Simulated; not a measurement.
# How long does CCSD(T) take for C4H4FNS?

C4H4FNS (SMILES Cc1cnc(F)s1) has 11 atoms, and is taken here as neutral and with spin multiplicity 1. A run at the CCSD(T)/def2-SVP level (122 basis functions) needed 26 s, on 2 threads of an Arm Neoverse V1.

Neighbour distances include: C–S 1.75 Å, C–F 1.32 Å, C–N 1.28 to 1.37 Å, C–C 1.37 to 1.49 Å. Single points, computed with an electronic-structure code. Hardware for each run: 2 threads of an Arm Neoverse V1.

| Method | Basis | Energy (hartree) | Correlation energy (hartree) | Wall time | Notes |
| --- | --- | --- | --- | --- | --- |
| MP2 | def2-TZVPP (284 functions) | −706.58811 | −1.25892 | 12 s | 11 frozen orbitals |
| CCSD(T) | def2-SVP (122 functions) | −705.90982 | −1.08171 | 26 s | 11 frozen orbitals |

No cost ratio is given, since the runs differ in settings.

Another geometry was used too. Neighbour distances include: C–S 1.74 to 1.75 Å, C–F 1.32 Å, C–N 1.27 to 1.36 Å, C–C 1.36 to 1.48 Å. Single point, computed with an electronic-structure code. Settings: def2-SVP (122 functions); no search from other starts. r²SCAN-D4 took 2.9 s on 2 threads of an Arm Neoverse V1. Result: energy −707.06492 hartree, HOMO–LUMO gap 4.76 eV.

The CCSD(T)/def2-SVP run was launched with `dft run input.yaml --threads 2 --pin off --max-ram 5220MiB --events-out events.jsonl --progress --plain --runs-dir runs`.

Times are wall-clock times, each measured once on a host shared with other jobs, which makes it rough. The program was a development build of December 2026, and later builds may differ in speed. Unless noted, its times include a search for a lower state from other starts. The results hold for the settings shown, and need not be converged.
